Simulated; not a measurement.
# Timings for BSiH5F2: PBE and PBE0

BSiH5F2 has 9 atoms, and is taken here as neutral and with spin multiplicity 1. A geometry optimisation at the PBE0/6-31G* level (74 basis functions) finished in 70 s, on 1 thread of an Arm Neoverse V2. Every run below took under five minutes.

Neighbour distances at the start: B–Si 1.98 Å, B–F 1.32 Å, Si–H 1.49 Å, H–H 0.71 Å. No bond of normal length joins BSiH3F2 and H2, which come within 2.40 Å. Geometry optimisation, run with an electronic-structure code. Settings: 6-31G* (74 functions). PBE0 took 70 s on 1 thread of an Arm Neoverse V2. Result: energy −516.72471 hartree, dipole 0.59 D.

Neighbour distances at the start: B–Si 1.98 Å, B–F 1.34 Å, Si–H 1.50 to 1.51 Å, H–H 0.71 Å. No bond of normal length joins BSiH3F2 and H2, which come within 2.40 Å. Geometry optimisation, run with an electronic-structure code. Settings: 6-31G* (74 functions). PBE took 85 s on 1 thread of an Arm Neoverse V1. Result: energy −516.68236 hartree, dipole 0.44 D.

The PBE0 run was launched with `dft run input.yaml --threads 1 --pin off --max-ram 2048MiB --backend cpu --events-out ev --progress --plain --runs-dir out`.

Each time is the wall time of a single run on a host shared with other jobs, which makes it rough. The times of the program are those of a development build of December 2026. Unless noted, its times include a search for a lower state from other starts. Results belong to these settings; their convergence is not shown here.
